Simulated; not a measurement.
# Timings for CH4BrF3GeSi: r²SCAN, CCSD(T) and more

CH4BrF3GeSi (SMILES F[C](F)(F)[GeH2][SiH2]Br) has 11 atoms, and is taken here as neutral and with spin multiplicity 1. A run at the CCSD(T)/def2-SVP level (158 basis functions) took 3.4 min, on 2 threads of an Intel Xeon at 2.5 GHz (Skylake/Cascade Lake). Every run below took under five minutes.

Neighbour distances include: Si–Br 2.23 Å, Ge–Si 2.38 Å, Ge–C 2.00 Å, C–F 1.34 Å. Single points, run with an electronic-structure code. Each run used 2 threads of an Intel Xeon at 2.5 GHz (Skylake/Cascade Lake).
- MP2 (def2-TZVPP, 318 functions; 27 frozen orbitals): 45 s; energy −5276.99187 hartree, correlation energy −1.55280 hartree
- CCSD(T) (def2-SVP, 158 functions; 27 frozen orbitals): 3.4 min; energy −5275.63130 hartree, correlation energy −1.29787 hartree

No ratio is drawn from the two times, since the runs differ in settings.

Another geometry was used too. Neighbour distances include: Si–Br 2.21 Å, Ge–Si 2.35 Å, Ge–C 2.00 Å, C–F 1.34 to 1.35 Å. Single point, run with an electronic-structure code. Settings: def2-SVP (158 functions); no search from other starts. r²SCAN-D4 took 9.3 s on 2 threads of an Intel Xeon at 2.5 GHz (Skylake/Cascade Lake). Result: energy −5279.62823 hartree, HOMO–LUMO gap 5.74 eV.

The CCSD(T)/def2-SVP run was launched with `dft run input.yaml --threads 2 --pin off --max-ram 5220MiB --events-out events.jsonl --progress --plain --runs-dir runs`.

Each time is the wall time of a single run on a shared host, where other jobs can slow it. The program was a development build of December 2026, and later builds may differ in speed. Unless noted, its times include a search for a lower state from other starts. The results hold for the settings shown, and need not be converged.
